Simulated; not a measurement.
How long does CCSD(T) take for Ti3F2?

Ti3F2 has 5 atoms, and is taken here as neutral and with spin multiplicity 1. A run at the CCSD(T)/def2-TZVP level (197 basis functions) finished in 6.3 min, on 4 threads of an Arm Neoverse V1, building on an earlier run.

Neighbour distances: Ti–Ti 1.89 to 2.88 Å, Ti–F 1.81 Å. Single points, computed with an electronic-structure code. Settings: no search from other starts. Each one ran with 4 threads of an Arm Neoverse V1.

Method      Basis                      Energy (hartree)  Correlation energy (hartree)  HOMO–LUMO gap (eV)  Dipole (D)  Wall time  Notes
PBE-D4      def2-TZVP (197 functions)  −2747.31956       –                             0.68                4.70        3.9 s      started from an earlier run; also forces
r²SCAN-D4   def2-TZVP (197 functions)  −2747.95241       –                             0.85                –           8.5 s      started from an earlier run
HF          STO-3G (64 functions)      −2715.06933       –                             8.71                –           0.50 s
PBE0-D4     def2-TZVP (197 functions)  −2747.29622       –                             2.80                –           5.5 s      started from an earlier run
r²SCAN0-D4  def2-TZVP (197 functions)  −2747.78679       –                             2.92                –           12 s       started from an earlier run
ωB97X-V     def2-TZVP (197 functions)  −2747.61615       –                             7.24                –           23 s       started from an earlier run
RPA@PBE     def2-TZVP (197 functions)  −2746.31483       −2.57089                      –                   –           39 s       17 frozen orbitals; started from an earlier run
CCSD(T)     def2-TZVP (197 functions)  −2745.75473       −1.79570                      –                   –           6.3 min    17 frozen orbitals; started from an earlier run

No ratio to PBE-D4/def2-TZVP is drawn for the higher levels, since the runs differ in settings. The T1 diagnostic reaches 0.050, so coupled cluster is less dependable here than usual.

The CCSD(T)/def2-TZVP run was launched with:
    dft run in.yaml --threads 4 --pin off --events-out ev --progress --plain --max-ram 4787MiB

Each time is the wall time of a single run on a host shared with other jobs, which makes it rough. The times of the program are those of a development build of December 2026. Results belong to these settings; their convergence is not shown here.
